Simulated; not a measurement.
# Timings for B32P32O: PBEsol and HSE06

The system is a supercell of composition B32P32O. A run at the HSE06 level (65 atoms, 1×1×1 shifted k mesh) finished in 17 s, on one NVIDIA H100 GPU and 2 threads of an AMD EPYC 7R13 (Zen 3). Every run below took under five minutes.

Cell: 65 atoms, edges of 9.040 Å, angles of 90°, 11.37 Å³ per atom. Single point with forces, populations and analysis of states, computed with an electronic-structure code. Settings: plane waves to 420 eV with PAW; a 1×1×1 shifted k mesh; no spin polarisation; symmetry off. HSE06 took 17 s on one NVIDIA H100 GPU and 2 threads of an AMD EPYC 7R13 (Zen 3). Result: gap 2.82 eV, largest force 0.704 eV/Å.

The forces show that the atoms are well away from equilibrium.

Starting cell: 65 atoms, edges of 9.040 Å, angles of 90°, 11.37 Å³ per atom. Its atoms' positions may differ from those above. Relaxation of the atoms, run with an electronic-structure code. Further output: populations and fields on a grid. Settings: plane waves to 420 eV with PAW; a 1×1×1 shifted k mesh; no spin polarisation; symmetry off. PBEsol took 59 s on one NVIDIA H100 GPU and 2 threads of an AMD EPYC 7R13 (Zen 3). Result: gap 1.89 eV.

The HSE06 run was launched with `dft run in.yaml --threads 2 --pin off --max-ram 20900MiB --runs-dir r --events-out ev --progress --plain --backend cuda --devices 0, --max-vram 18GiB`.

Times are wall-clock times, each measured once on a host shared with other jobs, which makes it rough. Other jobs may have used the GPU too. The times of the program are those of a development build of December 2026. Gaps lie between the cell's highest filled and lowest empty level on the k mesh. The results hold for the settings shown, and need not be converged.
